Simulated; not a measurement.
# Timings for Ge7Si: PBEsol and r²SCAN

The system is a crystal of composition Ge7Si. A relaxation of cell and atoms at the r²SCAN level (16 atoms, 5×5×6 k mesh) needed 2.8 min, on 8 threads of an AMD EPYC 7R43 (Zen 3). Every run below took under five minutes.

Starting cell: 16 atoms, space group Aem2, edges of 7.945, 7.944 and 6.552 Å, angles of 90°, 90° and 120°, 22.38 Å³ per atom. Relaxation of cell and atoms, computed with an electronic-structure code. Settings: plane waves to 500 eV with PAW; a 5×5×6 k mesh; no spin polarisation. r²SCAN took 2.8 min on 8 threads of an AMD EPYC 7R43 (Zen 3). Result: relaxed volume 22.42 Å³/atom, gap 0.26 eV.

Starting cell: 16 atoms, space group Aem2, edges of 7.928, 7.928 and 6.545 Å, angles of 90°, 90° and 120°, 22.27 Å³ per atom. Relaxation of cell and atoms, computed with an electronic-structure code. Settings: plane waves to 420 eV with PAW; a 5×5×6 k mesh; no spin polarisation. PBEsol took 1.7 min on 8 threads of an AMD EPYC 7R43 (Zen 3). Result: relaxed volume 22.38 Å³/atom, no gap.

The r²SCAN run was launched with `dft run input.yaml --threads 8 --pin off --max-ram 12288MiB --backend cpu --events-out ev --progress --plain --runs-dir out`.

Each time is the wall time of a single run on a shared host, where other jobs can slow it. The times of the program are those of a development build of December 2026. Gaps are read on the k mesh, which can miss the band edges. The results hold for the settings shown, and need not be converged.
